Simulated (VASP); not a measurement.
Li8Ba7P8: results and run times by method

The system is a supercell of composition Li8Ba7P8. A run at the r²SCAN level (23 atoms, 4×3×3 k mesh) took 62 min in VASP, with 1 MPI rank on an AMD EPYC (Zen 5).

Cell: 23 atoms, edges of 8.545, 8.947 and 8.947 Å, angles of 120°, 90° and 90°, 25.75 Å³ per atom. Single point with forces and stress, computed with VASP 6.6.1. Settings: plane waves to 650 eV with PAW (Ba_sv, Li_sv, P); a 4×3×3 k mesh; no spin polarisation. PBEsol took 15 min with 1 MPI rank on an Intel Xeon Platinum 8488C (Sapphire Rapids). Result: no gap, pressure −0.4 GPa, largest force 0.021 eV/Å.

Cell: 23 atoms, edges of 8.545, 8.947 and 8.947 Å, angles of 120°, 90° and 90°, 25.75 Å³ per atom. Its atoms' positions may differ from those above. Single point with forces and stress, computed with VASP 6.6.1. Settings: plane waves to 720 eV with PAW (Ba_sv, Li_sv, P); a 4×3×3 k mesh; no spin polarisation. r²SCAN took 62 min with 1 MPI rank on an AMD EPYC (Zen 5). Result: no gap, pressure 1.0 GPa, largest force 0.029 eV/Å.

The time of r²SCAN includes a first step with PBE, which took 18 min.

Each step of the r²SCAN run was launched with:
    mpirun -np 1 vasp_std > vasp.out

Each time is the wall time of a single run on a host shared with other jobs, which makes it rough. Results belong to these settings; their convergence is not shown here.
